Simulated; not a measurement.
# C2H6BFO: results and run times by method

C2H6BFO (SMILES CBOCF) has 11 atoms, and is taken here as neutral and with spin multiplicity 3, which need not be its ground state. A run at the B3LYP/aug-cc-pVDZ level (169 basis functions) finished in 29 s, on 4 threads of an Arm Neoverse N1. Every run below took under a minute.

Neighbour distances include: C–F 1.37 Å, C–O 1.38 Å, B–O 1.36 Å, B–C 1.55 Å. Single point with forces, computed with an electronic-structure code. Settings: def2-SVP (100 functions); unrestricted. revPBE0 took 10 s on 4 threads of an Arm Neoverse N1. Result: energy −279.20971 hartree, dipole 1.50 D.

Another geometry was used too. Neighbour distances: C–O 1.73 Å, B–O 1.70 Å, B–C 1.94 Å. No bond of normal length joins its 8 pieces, which come within 1.36 Å. The geometry need not be a minimum. Single point with forces, computed with an electronic-structure code. Settings: aug-cc-pVDZ (169 functions); restricted open-shell. B3LYP took 29 s on 4 threads of an Arm Neoverse N1. Result: energy −279.31033 hartree, dipole 3.30 D.

The B3LYP/aug-cc-pVDZ run was launched with `dft run in.yaml --threads 4 --pin off --events-out ev --progress --plain --max-ram 10444MiB`.

Times are wall-clock times, each measured once on a shared host, where other jobs can slow it. The program was a development build of December 2026, and later builds may differ in speed. Unless noted, its times include a search for a lower state from other starts. Results belong to these settings; their convergence is not shown here.
